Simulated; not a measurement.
# Timings for CH5GaOTe: HF and r²SCAN

CH5GaOTe (SMILES [CH3][GaH-]1[OH+][Te]1) has 9 atoms, and is taken here as neutral and with spin multiplicity 1. A run at the r²SCAN-D4/def2-SVP level (111 basis functions) took 2.0 s, on 2 threads of an Arm Neoverse V2. Every run below took under ten seconds.

Neighbour distances include: Ga–Te 2.63 Å, Te–O 2.22 Å, Ga–O 1.91 Å, Ga–C 2.02 Å. Single points, run with an electronic-structure code. Each run used 2 threads of an Arm Neoverse V2.
- r²SCAN-D4 (def2-SVP, 111 functions; no search from other starts; core potential): 2.0 s; energy −2308.91509 hartree
- HF (STO-3G, 60 functions): 0.54 s; energy −8562.18645 hartree

No cost ratio is given, since the runs differ in settings.

The r²SCAN-D4/def2-SVP run was launched with `dft run input.yaml --threads 2 --pin off --max-ram 4350MiB --events-out events.jsonl --progress --plain --runs-dir runs`.

Each time is the wall time of a single run on a shared host, where other jobs can slow it. The program was a development build of December 2026, and later builds may differ in speed. Unless noted, its times include a search for a lower state from other starts. The results hold for the settings shown, and need not be converged.
